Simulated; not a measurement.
# How long does CCSD(T) take for InH2S2?

InH2S2 (SMILES [SH][In][SH]) has 5 atoms, and is taken here as neutral and with spin multiplicity 2. A run at the CCSD(T)/def2-QZVPP level (282 basis functions) finished in 24 s, on one NVIDIA H100 GPU and 2 threads of an AMD EPYC 7R13 (Zen 3). Every run below took under a minute.

Neighbour distances: In–S 2.43 Å, S–H 1.34 to 1.35 Å. Single points, run with an electronic-structure code. Settings: unrestricted; core potential.

| Method | Basis | Energy (hartree) | Correlation energy (hartree) | Dipole (D) | Wall time | Hardware | Notes |
| --- | --- | --- | --- | --- | --- | --- | --- |
| PBE-D4 | def2-TZVPP (162 functions) | −987.46390 | – | 1.71 | 5.5 s | 2 threads, AMD EPYC 7R13 (Zen 3) | also forces |
| r²SCAN-D4 | def2-TZVPP (162 functions) | −987.81859 | – | 1.85 | 7.0 s | 2 threads, AMD EPYC 7R13 (Zen 3) | also forces |
| B3LYP-D4 | def2-TZVPP (162 functions) | −987.91133 | – | 1.87 | 6.0 s | 2 threads, AMD EPYC 7R13 (Zen 3) | also forces |
| PBE0-D4 | def2-TZVPP (162 functions) | −987.52507 | – | – | 6.0 s | 2 threads, AMD EPYC 7R13 (Zen 3) |  |
| ωB97M-V | def2-TZVPP (162 functions) | −987.69640 | – | 1.93 | 16 s | 2 threads, AMD EPYC 7R13 (Zen 3) | also forces |
| B2PLYP | def2-TZVPP (162 functions) | −987.32886 | – | – | 8.5 s | 2 threads, AMD EPYC 7R13 (Zen 3) | 14 frozen orbitals |
| CCSD(T) | def2-QZVPP (282 functions) | −986.42220 | −0.87262 | – | 24 s | 1 × NVIDIA H100 + 2 threads, AMD EPYC 7R13 (Zen 3) | 14 frozen orbitals |

No ratio to PBE-D4/def2-TZVPP is drawn for the higher levels, because of different hardware or settings or searches for a lower state.

The CCSD(T)/def2-QZVPP run was launched with `dft run in.yaml --threads 2 --pin off --events-out ev --progress --plain --max-ram 32768MiB --backend cuda --devices 0, --max-vram 18GiB`.

Times are wall-clock times, each measured once on a shared host, where other jobs can slow it. Other jobs may have used the GPU too. The program was a development build of December 2026, and later builds may differ in speed. Unless noted, its times include a search for a lower state from other starts. The results hold for the settings shown, and need not be converged.
